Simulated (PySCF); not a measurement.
# The cost of calculations on PrH4O4

PrH4O4 has 9 atoms, and is taken here with a charge of −1 and with spin multiplicity 1. A run at the CAM-B3LYP level (109 basis functions) took 8.6 s in PySCF, on 2 threads of an Arm Neoverse V1, building on an earlier run. Every run below took under a minute.

Neighbour distances: Pr–O 2.22 Å, O–H 0.97 Å. Single points with forces, run with PySCF 2.14.0. Settings: Pr lcecp-1-SVP with ECP48, O def2-SVP, H def2-SVP (109 functions); density fitting; 2 f electrons in the core, outside the multiplicity; started from an earlier run. Each run used 2 threads of an Arm Neoverse V1.
- BP86: 7.1 s; energy −336.27132 hartree, HOMO–LUMO gap 4.19 eV
- revPBE: 7.0 s; energy −336.13812 hartree, HOMO–LUMO gap 3.91 eV
- M06-L: 11 s; energy −336.15170 hartree, HOMO–LUMO gap 5.12 eV
- CAM-B3LYP: 8.6 s; energy −336.07172 hartree, HOMO–LUMO gap 8.11 eV

No ratio to BP86 is drawn for M06-L or CAM-B3LYP, because of a start from an earlier run.

The CAM-B3LYP run was launched with `OMP_NUM_THREADS=2 python run.py`.

Times are wall-clock times, each measured once on a host shared with other jobs, which makes it rough. Results belong to these settings; their convergence is not shown here.
